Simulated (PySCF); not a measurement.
C2H4F2O: results and run times by method

C2H4F2O (SMILES C1CO1.FF) has 9 atoms, and is taken here as neutral and with spin multiplicity 1. An NMR calculation at the PBE0/pcSseg-2 level (236 basis functions) finished in 38 s in PySCF, on 1 thread of an AMD EPYC 7R43 (Zen 3). Every run below took under a minute.

Neighbour distances: F–F 1.38 Å, C–O 1.41 Å, C–C 1.46 Å, C–H 1.09 to 1.10 Å. No bond of normal length joins F2 and C2H4O, which come within 3.19 Å. TDDFT calculation with polarisability, run with PySCF 2.14.0 (with in-house routines). Settings: def2-SVPD (141 functions); density fitting. CAM-B3LYP (6 singlets and 2 triplets) took 20 s on 1 thread of an AMD EPYC 7R43 (Zen 3). Result: lowest singlet excitation 4.78 eV, HOMO–LUMO gap 7.53 eV.

The geometry is the same as above. NMR calculation with field gradients, computed with PySCF 2.14.0 (with in-house routines). Settings: pcSseg-2 (236 functions); density fitting. PBE0 took 38 s on 1 thread of an AMD EPYC 7R43 (Zen 3). Result: mean C shielding 142.8 ppm, mean H shielding 28.83 ppm, HOMO–LUMO gap 5.05 eV.

Times are wall-clock times, each measured once on a host shared with other jobs, which makes it rough. Results belong to these settings; their convergence is not shown here.
